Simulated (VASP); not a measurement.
# Timings for Cd13Zn3Ge16P32: PBEsol and HSE06

The system is a periodic cell of composition Cd13Zn3Ge16P32. A run at the HSE06 level (64 atoms, 1×1×1 k mesh) needed 20 min in VASP, on one NVIDIA H100 GPU and 1 MPI rank on an AMD EPYC 7R13 (Zen 3).

Cell: 64 atoms, space group P1, edges of 11.311, 11.312 and 10.835 Å, angles of 90°, 21.66 Å³ per atom. Single points with forces and stress, run with VASP 6.6.1. Settings: plane waves to 520 eV with PAW (Cd, Ge_d, P, Zn); no spin polarisation. Hardware for each run: one NVIDIA H100 GPU and 1 MPI rank on an AMD EPYC 7R13 (Zen 3).

| Method | k mesh | Gap (eV) | Pressure (GPa) | Largest force (eV/Å) | Wall time | Notes |
| --- | --- | --- | --- | --- | --- | --- |
| PBEsol | 1×1×1 shifted | 1.39 | 0.1 | 0.049 | 2.4 min | symmetry off; also fields on a grid |
| HSE06 | 1×1×1 | 1.80 | 1.5 | 0.546 | 20 min | PRECFOCK = Fast |

No cost ratio is given, since the runs differ in settings. The time of HSE06 includes a first step with PBE, which took 2.3 min.

Each step of the HSE06 run was launched with `mpirun -np 1 vasp_gam > vasp.out`.

Times are wall-clock times, each measured once on a host shared with other jobs, which makes it rough. Other jobs may have used the GPU too. Gaps are read on the k mesh, which can miss the band edges. Results belong to these settings; their convergence is not shown here.
